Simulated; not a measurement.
# What PBE and CCSD(T) cost for CH7FSSi2

CH7FSSi2 (SMILES C[Si](F)([SiH3])S) has 12 atoms, and is taken here as neutral and with spin multiplicity 1. A run at the CCSD(T)/def2-TZVPP level (286 basis functions) needed 3.6 min, on 4 threads of an Arm Neoverse V2. Every run below took under five minutes.

Neighbour distances include: Si–S 2.13 Å, Si–Si 2.34 Å, Si–F 1.61 Å, Si–C 1.86 Å. Single points, computed with an electronic-structure code. Hardware for each run: 4 threads of an Arm Neoverse V2.

| Method | Basis | Energy (hartree) | Correlation energy (hartree) | HOMO–LUMO gap (eV) | Dipole (D) | Wall time | Notes |
| --- | --- | --- | --- | --- | --- | --- | --- |
| PBE-D4 | def2-TZVPP (286 functions) | −1118.91926 | – | 5.46 | 1.20 | 2.8 s | also forces |
| r²SCAN-D4 | def2-TZVPP (286 functions) | −1119.39758 | – | 6.00 | 1.24 | 5.5 s | also forces |
| B3LYP-D4 | def2-TZVPP (286 functions) | −1119.62328 | – | 7.08 | 1.28 | 6.0 s | also forces |
| PBE0-D4 | def2-TZVPP (286 functions) | −1119.01962 | – | 7.50 | – | 3.8 s |  |
| ωB97X-V | def2-TZVPP (286 functions) | −1119.34506 | – | 11.85 | – | 9.5 s |  |
| B2PLYP | def2-TZVPP (286 functions) | −1119.07623 | – | – | – | 6.5 s | 17 frozen orbitals |
| MP2 | def2-QZVPP (534 functions) | −1117.94472 | −0.92295 | – | – | 25 s | 17 frozen orbitals |
| CCSD(T) | def2-TZVPP (286 functions) | −1117.93433 | −0.94858 | – | – | 3.6 min | 17 frozen orbitals |

With matching settings and hardware, r²SCAN-D4/def2-TZVPP took about 2.0 times as long as PBE-D4/def2-TZVPP, and B3LYP-D4/def2-TZVPP about 2.2 times. No ratio to PBE-D4/def2-TZVPP is drawn for the other higher levels, since the runs differ in settings.

The CCSD(T)/def2-TZVPP run was launched with `dft run in.yaml --threads 4 --pin off --events-out ev --progress --plain --max-ram 10444MiB`.

Times are wall-clock times, each measured once on a shared host, where other jobs can slow it. The program was a development build of December 2026, and later builds may differ in speed. Unless noted, its times include a search for a lower state from other starts. Results belong to these settings; their convergence is not shown here.
